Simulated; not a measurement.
What PBE and HSE06 cost for In32O47Cl

The system is a supercell of composition In32O47Cl. A run at the HSE06 level (80 atoms, 1×1×1 k mesh) took 6.3 min, on 8 threads of an Arm Neoverse V1, building on an earlier run. Every run below took under ten minutes.

Cell: 80 atoms, edges of 10.289 Å, angles of 90°, 13.61 Å³ per atom. Single points with forces, computed with an electronic-structure code. Settings: spin-polarised; total moment held. Each one ran with 8 threads of an Arm Neoverse V1.

Method  Basis                         k mesh         Gap (eV)  Largest force (eV/Å)  Net moment (μB)  Wall time  Notes
PBE     PAW (an earlier set), 420 eV  2×2×2 shifted  0.02      0.055                 1.00             4.5 min    started from an earlier run; also populations, field gradients and analysis of states
r²SCAN  PAW (an earlier set), 500 eV  1×1×1          0.04      0.177                 1.00             43 s
HSE06   PAW (an earlier set), 420 eV  1×1×1          0.25      0.305                 1.00             6.3 min    started from an earlier run; also populations, field gradients and analysis of states

No ratio to PBE is drawn for r²SCAN or HSE06, since the runs differ in settings. At one k point in this cell, the results of HSE06 may be off.

The HSE06 run was launched with:
    dft run input.yaml --threads 8 --pin off --max-ram 19783MiB --backend cpu --events-out ev --progress --plain --runs-dir out

Each time is the wall time of a single run on a host shared with other jobs, which makes it rough. The times of the program are those of a development build of December 2026. With spin, its times can include a search for a lower state. Gaps lie between the cell's highest filled and lowest empty level on the k mesh. Results belong to these settings; their convergence is not shown here.
